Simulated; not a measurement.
# Timings for C2H6Cl2NSc: PBE0, CCSD(T) and more

C2H6Cl2NSc has 12 atoms, and is taken here as neutral and with spin multiplicity 1. A run at the CCSD(T)/def2-SVP level (139 basis functions) took 49 s, on 2 threads of an Arm Neoverse V2. Every run below took under a minute.

Neighbour distances include: Sc–Cl 2.30 Å, Sc–N 1.93 Å, C–N 1.45 Å, C–C 1.52 Å. Single points, run with an electronic-structure code. Each one ran with 2 threads of an Arm Neoverse V2.
- PBE0 (def2-SVPD, 196 functions; also forces): 12 s; energy −1814.78364 hartree, HOMO–LUMO gap 5.10 eV, dipole 3.43 D
- MP2 (def2-TZVPP, 325 functions; 18 frozen orbitals): 16 s; energy −1813.97882 hartree, correlation energy −1.23572 hartree
- CCSD(T) (def2-SVP, 139 functions; 18 frozen orbitals): 49 s; energy −1813.21312 hartree, correlation energy −1.03370 hartree

No ratio to PBE0/def2-SVPD is drawn for MP2/def2-TZVPP or CCSD(T)/def2-SVP, since the runs differ in settings.

The CCSD(T)/def2-SVP run was launched with `dft run input.yaml --threads 2 --pin off --max-ram 6090MiB --events-out events.jsonl --progress --plain --runs-dir runs`.

Each time is the wall time of a single run on a host shared with other jobs, which makes it rough. The times of the program are those of a development build of December 2026. Unless noted, its times include a search for a lower state from other starts. Results belong to these settings; their convergence is not shown here.
